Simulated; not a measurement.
# How long does r²SCAN take for C2H4BLi?

C2H4BLi has 8 atoms, and is taken here with a charge of +1 and with spin multiplicity 2. A run at the r²SCAN-D4/def2-SVP level (71 basis functions) needed 2.0 s, on 2 threads of an Arm Neoverse V1. Every run below took under ten seconds.

Neighbour distances: C–C 1.59 Å, B–C 1.51 Å, Li–B 2.15 Å, C–H 1.08 Å. Single points, run with an electronic-structure code. Settings: unrestricted. Each run used 2 threads of an Arm Neoverse V1.

| Method | Basis | Energy (hartree) | Wall time | Notes |
| --- | --- | --- | --- | --- |
| r²SCAN-D4 | def2-SVP (71 functions) | −110.49684 | 2.0 s | no search from other starts |
| HF | STO-3G (24 functions) | −108.55414 | 0.14 s |  |

No ratio is drawn from the two times, since the runs differ in settings.

The r²SCAN-D4/def2-SVP run was launched with `dft run input.yaml --threads 2 --pin off --max-ram 4350MiB --events-out events.jsonl --progress --plain --runs-dir runs`.

Times are wall-clock times, each measured once on a shared host, where other jobs can slow it. The program was a development build of December 2026, and later builds may differ in speed. Unless noted, its times include a search for a lower state from other starts. Results belong to these settings; their convergence is not shown here.
